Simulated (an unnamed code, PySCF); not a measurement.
# How long does CCSD(T) take for GeSiH6O2?

GeSiH6O2 (SMILES O[SiH2][O][GeH3]) has 10 atoms, and is taken here as neutral and with spin multiplicity 1. A run at the CCSD(T)/def2-TZVPP level (236 basis functions) took 75 s in the unnamed code, on 4 threads of an Intel Xeon Platinum 8375C (Ice Lake).

Neighbour distances include: Ge–O 1.78 Å, Si–O 1.63 to 1.64 Å, Ge–H 1.53 to 1.54 Å, Si–H 1.48 Å. Single points, computed with the unnamed code. Hardware for each run: 4 threads of an Intel Xeon Platinum 8375C (Ice Lake).

| Method | Basis | Energy (hartree) | Correlation energy (hartree) | HOMO–LUMO gap (eV) | Dipole (D) | Wall time | Notes |
| --- | --- | --- | --- | --- | --- | --- | --- |
| LDA | def2-TZVPP (236 functions) | −2515.29677 | – | 6.07 | – | 0.90 s |  |
| revPBE-D4 | def2-TZVPP (236 functions) | −2520.47587 | – | 6.40 | – | 1.4 s |  |
| B97M-V | def2-TZVPP (236 functions) | −2520.23371 | – | 6.93 | – | 4.8 s |  |
| r²SCAN-D4 | def2-TZVPP (236 functions) | −2520.63044 | – | 7.00 | 1.37 | 3.1 s | also forces |
| HSE06-D4 | def2-TZVPP (236 functions) | −2520.17866 | – | 7.83 | – | 2.2 s |  |
| PBE0-D4 | def2-TZVPP (236 functions) | −2520.19234 | – | 8.61 | – | 2.0 s |  |
| ωB97X-V | def2-TZVPP (236 functions) | −2520.45319 | – | 13.07 | – | 5.5 s |  |
| B2PLYP | def2-TZVPP (236 functions) | −2520.15392 | – | – | – | 3.5 s | 16 frozen orbitals |
| MP2 | def2-QZVPP (453 functions) | −2518.95706 | −1.17398 | – | – | 14 s | 16 frozen orbitals |
| RPA@PBE | def2-TZVPP (236 functions) | −2519.03958 | −1.38945 | – | – | 3.1 s | 16 frozen orbitals |
| CCSD(T) | def2-TZVPP (236 functions) | −2518.64359 | −0.92049 | – | – | 75 s | 16 frozen orbitals |

On like hardware and at like settings, B2PLYP/def2-TZVPP took about 2.6 times as long as revPBE-D4/def2-TZVPP, RPA@PBE/def2-TZVPP about 2.3 times and CCSD(T)/def2-TZVPP about 56 times. No ratio to revPBE-D4/def2-TZVPP is drawn for r²SCAN-D4/def2-TZVPP or MP2/def2-QZVPP, since the runs differ in settings.

Neighbour distances include: Ge–O 1.78 Å, Si–O 1.63 to 1.64 Å, Ge–H 1.53 to 1.54 Å, Si–H 1.48 Å. Single points, computed with PySCF 2.14.0. Each one ran with 1 thread of an Intel Xeon Platinum 8488C (Sapphire Rapids).

| Method | Basis | Energy (hartree) | Correlation energy (hartree) | HOMO–LUMO gap (eV) | Dipole (D) | Notes |
| --- | --- | --- | --- | --- | --- | --- |
| HF | def2-SVP (108 functions) | −2517.14876 | – | 15.73 | 1.42 | also forces |
| PBE0 | def2-SVP (108 functions) | −2519.61956 | – | 8.80 | 1.40 | also forces |
| CCSD(T) | 6-31G** (108 functions) | −2518.07197 | −0.75498 | – | – | 16 frozen orbitals |

The CCSD(T)/def2-TZVPP run was launched with `dft run in.yaml --threads 4 --pin off --events-out ev --progress --plain --max-ram 10444MiB`.

Times are wall-clock times, each measured once on a host shared with other jobs, which makes it rough. The unnamed code was a development build of December 2026, and later builds may differ in speed. Unless noted, its times include a search for a lower state from other starts. The results hold for the settings shown, and need not be converged.
